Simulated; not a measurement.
# What PBE and r²SCAN cost for Hf2Se3

The system is a crystal of composition Hf2Se3. A relaxation of cell and atoms at the r²SCAN level (20 atoms, 6×6×4 k mesh) took 13 min, on 8 threads of an Arm Neoverse V2.

Starting cell: 20 atoms, space group Cc, edges of 6.438, 6.438 and 13.058 Å, angles of 104.2°, 104.2° and 60°, 22.46 Å³ per atom. Relaxations of cell and atoms, computed with an electronic-structure code. Settings: a 6×6×4 k mesh; no spin polarisation.
- PBE (plane waves to 420 eV with PAW): 36 min on 4 threads of an Intel Xeon at 2.5 GHz (Skylake/Cascade Lake); relaxed volume 22.76 Å³/atom, no gap
- r²SCAN (plane waves to 500 eV with PAW): 13 min on 8 threads of an Arm Neoverse V2; relaxed volume 22.58 Å³/atom, no gap

No ratio is drawn from the two times, since the runs differ in hardware and settings.

The r²SCAN run was launched with `dft run input.yaml --threads 8 --pin off --max-ram 20480MiB --backend cpu --events-out ev --progress --plain --runs-dir out`.

Times are wall-clock times, each measured once on a shared host, where other jobs can slow it. The program was a development build of December 2026, and later builds may differ in speed. Results belong to these settings; their convergence is not shown here.
